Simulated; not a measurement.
# Sr3S4: results and run times by method

Sr3S4 has 7 atoms, and is taken here with a charge of −1 and with spin multiplicity 2. A run at the PBE0-D4/def2-TZVPD level (283 basis functions) took 32 s, on 4 threads of an Intel Xeon Platinum 8488C (Sapphire Rapids).

Neighbour distances: Sr–Sr 3.55 to 4.04 Å, Sr–S 2.68 to 2.98 Å, S–S 2.19 Å. Single points, computed with an electronic-structure code. Settings: def2-TZVPD (283 functions); unrestricted; no search from other starts; core potential. Each run used 4 threads of an Intel Xeon Platinum 8488C (Sapphire Rapids).
- BLYP-D4 (started from an earlier run): 10 s; energy −1685.27228 hartree
- PBE-D4 (started from an earlier run): 12 s; energy −1684.69840 hartree
- PBE0-D4: 32 s; energy −1684.80159 hartree

No ratio to PBE-D4 is drawn for PBE0-D4, since the runs differ in settings. The highest filled level lies above zero in at least one run, where the extra charge is then held only by the finite basis.

The PBE0-D4 run was launched with `dft run in.yaml --threads 4 --pin off --events-out ev --progress --plain --max-ram 4787MiB`.

Each time is the wall time of a single run on a host shared with other jobs, which makes it rough. The times of the program are those of a development build of December 2026. The results hold for the settings shown, and need not be converged.
